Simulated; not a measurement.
# How long does r²SCAN take for Ba8Zr7BiO24?

The system is a supercell of composition Ba8Zr7BiO24. A run at the r²SCAN level (40 atoms, 1×1×1 shifted k mesh) needed 64 s, on 4 threads of an AMD EPYC 7R13 (Zen 3). Every run below took under five minutes.

Starting cell: 40 atoms, edges of 8.362 Å, angles of 90°, 14.62 Å³ per atom. Relaxation of the atoms, run with an electronic-structure code. Further output: populations and fields on a grid. Settings: plane waves to 420 eV with PAW; a 1×1×1 shifted k mesh; spin-polarised; symmetry off. PBEsol took 33 s on one NVIDIA H100 GPU and 4 threads of an AMD EPYC 7R13 (Zen 3). Result: gap 0.33 eV, net moment 1.00 μB.

Cell: 40 atoms, edges of 8.362 Å, angles of 90°, 14.62 Å³ per atom. Its atoms' positions may differ from those above. Single point with forces, populations and analysis of states, run with an electronic-structure code. Settings: plane waves to 500 eV with PAW; a 1×1×1 shifted k mesh; spin-polarised; symmetry off. r²SCAN took 64 s on 4 threads of an AMD EPYC 7R13 (Zen 3). Result: gap 0.61 eV, largest force 0.187 eV/Å, net moment 1.00 μB.

The r²SCAN run was launched with `dft run in.yaml --threads 4 --pin off --max-ram 61750MiB --runs-dir r --events-out ev --progress --plain`.

Each time is the wall time of a single run on a host shared with other jobs, which makes it rough. Other jobs may have used the GPU too. The times of the program are those of a development build of December 2026. With spin, its times can include a search for a lower state. Gaps lie between the cell's highest filled and lowest empty level on the k mesh. The 1×1×1 mesh is coarse, and a denser one would cost more. The results hold for the settings shown, and need not be converged.
